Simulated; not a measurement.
# How long does r²SCAN take for As2Te3?

The system is a crystal of composition As2Te3. A relaxation of cell and atoms at the r²SCAN+rVV10 level (10 atoms, 4×4×4 k mesh) finished in 2.1 min, on 4 threads of an Arm Neoverse V1. Every run below took under five minutes.

Starting cell: 10 atoms, space group R-3c, edges of 7.782 Å, angles of 54.6°, 29.15 Å³ per atom. Relaxation of cell and atoms, computed with an electronic-structure code. Settings: plane waves to 500 eV with PAW; a 4×4×4 k mesh; no spin polarisation. r²SCAN+rVV10 took 2.1 min on 4 threads of an Arm Neoverse V1. Result: relaxed volume 29.75 Å³/atom, no gap.

Starting cell: 10 atoms, space group R-3c, edges of 7.814 Å, angles of 56°, 30.65 Å³ per atom. Relaxation of cell and atoms, computed with an electronic-structure code. Settings: plane waves to 420 eV with PAW; a 4×4×4 k mesh; no spin polarisation. PBEsol took 49 s on 4 threads of an Arm Neoverse V1. Result: relaxed volume 29.15 Å³/atom, no gap.

The r²SCAN+rVV10 run was launched with `dft run input.yaml --threads 4 --pin off --max-ram 4608MiB --backend cpu --events-out ev --progress --plain --runs-dir out`.

Times are wall-clock times, each measured once on a shared host, where other jobs can slow it. The times of the program are those of a development build of December 2026. Results belong to these settings; their convergence is not shown here.
